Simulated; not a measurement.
NaAlH2Se: results and run times by method

NaAlH2Se has 5 atoms, and is taken here as neutral and with spin multiplicity 1. A run at the CCSD(T)/def2-TZVPP level (150 basis functions) took 35 s, on 2 threads of an Arm Neoverse V1. Every run below took under a minute.

Neighbour distances include: Al–Se 2.24 Å, Na–Se 2.68 Å, Na–Al 2.95 Å, Al–H 1.58 to 1.65 Å. Single points, run with an electronic-structure code. Settings: def2-TZVPP (150 functions). Hardware for each run: 2 threads of an Arm Neoverse V1.

Method     Energy (hartree)  Correlation energy (hartree)  HOMO–LUMO gap (eV)  Wall time  Notes
PBE-D4     −2806.95228       –                             –                   2.4 s
r²SCAN-D4  −2807.50331       –                             –                   6.0 s
B3LYP-D4   −2807.64970       –                             –                   3.6 s
PBE0-D4    −2807.07040       –                             4.49                3.0 s
ωB97M-V    −2807.39746       –                             –                   13 s
CCSD(T)    −2805.44492       −0.56658                      –                   35 s       15 frozen orbitals

At the same numerical settings on the same kind of machine, r²SCAN-D4 took about 2.5 times as long as PBE-D4, ωB97M-V about 5.3 times and CCSD(T) about 15 times.

The CCSD(T) run was launched with:
    dft run in.yaml --threads 2 --pin off --events-out ev --progress --plain --max-ram 4352MiB

Times are wall-clock times, each measured once on a host shared with other jobs, which makes it rough. The program was a development build of December 2026, and later builds may differ in speed. Unless noted, its times include a search for a lower state from other starts. The results hold for the settings shown, and need not be converged.
